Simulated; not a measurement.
# Timings for C30H20F5O3PS: PBE, PBE0 and more

C30H20F5O3PS has 60 atoms, and is taken here with a charge of −1 and with spin multiplicity 2. A run at the PBE0-D4/def2-SVP level (668 basis functions) took 17 s, on one NVIDIA H100 GPU and 2 threads of an AMD EPYC 7R13 (Zen 3). Every run below took under a minute.

Neighbour distances include: S–O 1.48 to 1.52 Å, C–S 1.85 Å, C–P 1.81 to 1.84 Å, C–F 1.34 Å. No bond of normal length joins C6F5O3S and C24H20P, which come within 1.94 Å. Single points, run with an electronic-structure code. Settings: def2-SVP (668 functions); unrestricted; no search from other starts; density fitting. Each one ran with one NVIDIA H100 GPU and 2 threads of an AMD EPYC 7R13 (Zen 3).
- PBE-D4 (started from an earlier run): 10 s; energy −2615.61536 hartree
- PBE0-D4: 17 s; energy −2615.72448 hartree
- r²SCANh-D4 (started from an earlier run): 26 s; energy −2616.86405 hartree

No ratio to PBE-D4 is drawn for PBE0-D4 or r²SCANh-D4, because of different settings or a start from an earlier run. The highest filled level lies above zero in at least one run, where the extra charge is then held only by the finite basis.

The PBE0-D4 run was launched with `dft run in.yaml --threads 2 --pin off --events-out ev --progress --plain --max-ram 32768MiB --backend cuda --devices 0, --max-vram 18GiB`.

Times are wall-clock times, each measured once on a host shared with other jobs, which makes it rough. Other jobs may have used the GPU too. The times of the program are those of a development build of December 2026. Results belong to these settings; their convergence is not shown here.
